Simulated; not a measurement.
# Timings for CH9BSSi2: PBE, CCSD(T) and more

CH9BSSi2 (SMILES B[SiH](S)[SiH2]C) has 14 atoms, and is taken here as neutral and with spin multiplicity 1. A run at the CCSD(T)/def2-TZVPP level (314 basis functions) took 19 min, on 4 threads of an Arm Neoverse V1.

Neighbour distances include: Si–S 2.16 Å, Si–Si 2.36 Å, Si–C 1.88 Å, B–Si 1.99 Å. Single points, run with an electronic-structure code. Each one ran with 4 threads of an Arm Neoverse V1.

| Method | Basis | Energy (hartree) | Correlation energy (hartree) | HOMO–LUMO gap (eV) | Dipole (D) | Wall time | Notes |
| --- | --- | --- | --- | --- | --- | --- | --- |
| PBE-D4 | def2-TZVPP (314 functions) | −1045.02812 | – | 2.29 | 1.47 | 4.2 s | also forces |
| r²SCAN-D4 | def2-TZVPP (314 functions) | −1045.47848 | – | 2.80 | 1.54 | 8.0 s | also forces |
| PBE0-D4 | def2-TZVPP (314 functions) | −1045.13882 | – | 4.30 | – | 5.5 s |  |
| ωB97M-V | def2-TZVPP (314 functions) | −1045.47859 | – | 8.23 | 1.49 | 22 s | also forces |
| ωB97X-V | def2-TZVPP (314 functions) | −1045.43547 | – | 8.66 | – | 14 s |  |
| B2PLYP | def2-TZVPP (314 functions) | −1045.15672 | – | – | – | 10 s | 17 frozen orbitals |
| MP2 | def2-QZVPP (594 functions) | −1044.03953 | −0.75750 | – | – | 44 s | 17 frozen orbitals |
| CCSD(T) | def2-TZVPP (314 functions) | −1044.06944 | −0.81943 | – | – | 19 min | 17 frozen orbitals |

At the same numerical settings on the same kind of machine, r²SCAN-D4/def2-TZVPP took about 1.9 times as long as PBE-D4/def2-TZVPP, and ωB97M-V/def2-TZVPP about 5.1 times. No ratio to PBE-D4/def2-TZVPP is drawn for the other higher levels, since the runs differ in settings.

The CCSD(T)/def2-TZVPP run was launched with `dft run in.yaml --threads 4 --pin off --events-out ev --progress --plain --max-ram 10444MiB`.

Each time is the wall time of a single run on a host shared with other jobs, which makes it rough. The program was a development build of December 2026, and later builds may differ in speed. Unless noted, its times include a search for a lower state from other starts. Results belong to these settings; their convergence is not shown here.
